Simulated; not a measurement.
# How long does CCSD(T) take for C2H8GeOSi?

C2H8GeOSi has 13 atoms, and is taken here as neutral and with spin multiplicity 1. A run at the CCSD(T)/def2-SVP level (132 basis functions) needed 16 s, on 4 threads of an Arm Neoverse V2.

Neighbour distances include: Ge–O 1.84 Å, Ge–C 1.99 to 2.41 Å, Si–C 1.89 Å, C–O 1.44 Å. Single points, computed with an electronic-structure code. Each run used 4 threads of an Arm Neoverse V2.
- MP2 (def2-TZVPP, 295 functions; 17 frozen orbitals): 5.7 s; energy −2520.56548 hartree, correlation energy −0.96162 hartree
- CCSD(T) (def2-SVP, 132 functions; 17 frozen orbitals): 16 s; energy −2519.92461 hartree, correlation energy −0.87023 hartree

No ratio is drawn from the two times, since the runs differ in settings.

Another geometry was used too. Neighbour distances include: Ge–O 1.81 Å, Ge–C 1.99 to 2.41 Å, Si–C 1.89 Å, C–O 1.43 Å. Single point, run with an electronic-structure code. Settings: def2-SVP (132 functions); no search from other starts. r²SCAN-D4 took 1.8 s on 4 threads of an Arm Neoverse V2. Result: energy −2522.12787 hartree.

The CCSD(T)/def2-SVP run was launched with `dft run input.yaml --threads 4 --pin off --max-ram 7830MiB --events-out events.jsonl --progress --plain --runs-dir runs`.

Each time is the wall time of a single run on a shared host, where other jobs can slow it. The program was a development build of December 2026, and later builds may differ in speed. Unless noted, its times include a search for a lower state from other starts. Results belong to these settings; their convergence is not shown here.
